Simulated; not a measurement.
CGeP: results and run times by method

CGeP has 3 atoms, and is taken here as neutral and with spin multiplicity 6, which need not be its ground state. A run at the CCSD(T)/cc-pVDZ level (59 basis functions) took 12 s, on 1 thread of an AMD EPYC 9R45 (Zen 5). Every run below took under a minute.

Neighbour distances: Ge–C 1.84 Å, C–P 1.72 Å. Single points, run with an electronic-structure code. Settings: cc-pVDZ (59 functions); unrestricted. Each run used 1 thread of an AMD EPYC 9R45 (Zen 5).

Method   Energy (hartree)  Correlation energy (hartree)  Dipole (D)  Wall time  Notes
PBE      −2455.60853       –                             –           3.1 s
revPBE   −2455.90142       –                             –           3.1 s
B97M-V   −2455.64309       –                             –           30 s
r²SCAN   −2456.07355       –                             0.93        9.0 s      also forces
HF       −2453.73506       –                             –           2.4 s
B3LYP    −2456.18616       –                             –           4.8 s
PBE0     −2455.69291       –                             1.38        5.0 s      also forces
ωB97M-V  −2455.97873       –                             1.31        16 s       also forces
B2PLYP   −2455.53666       –                             –           4.9 s      20 frozen orbitals
MP2      −2453.94741       −0.21235                      –           2.2 s      15 frozen orbitals
RPA@PBE  −2454.09867       −0.43829                      –           6.0 s      20 frozen orbitals
CCSD(T)  −2453.98858       −0.27182                      –           12 s       20 frozen orbitals; also forces

No ratio to PBE is drawn for the higher levels, because of different settings or searches for a lower state. Some correlated runs don't start from the lowest Hartree–Fock determinant. ⟨S²⟩ of the unrestricted determinant reaches 9.06, against 8.75 for a pure spin state. The T1 diagnostic reaches 0.054, so coupled cluster is less dependable here than usual.

The CCSD(T) run was launched with:
    dft run in.yaml --threads 1 --pin off --events-out ev --progress --plain --max-ram 2393MiB

Times are wall-clock times, each measured once on a shared host, where other jobs can slow it. The times of the program are those of a development build of December 2026. Unless noted, its times include a search for a lower state from other starts. The results hold for the settings shown, and need not be converged.
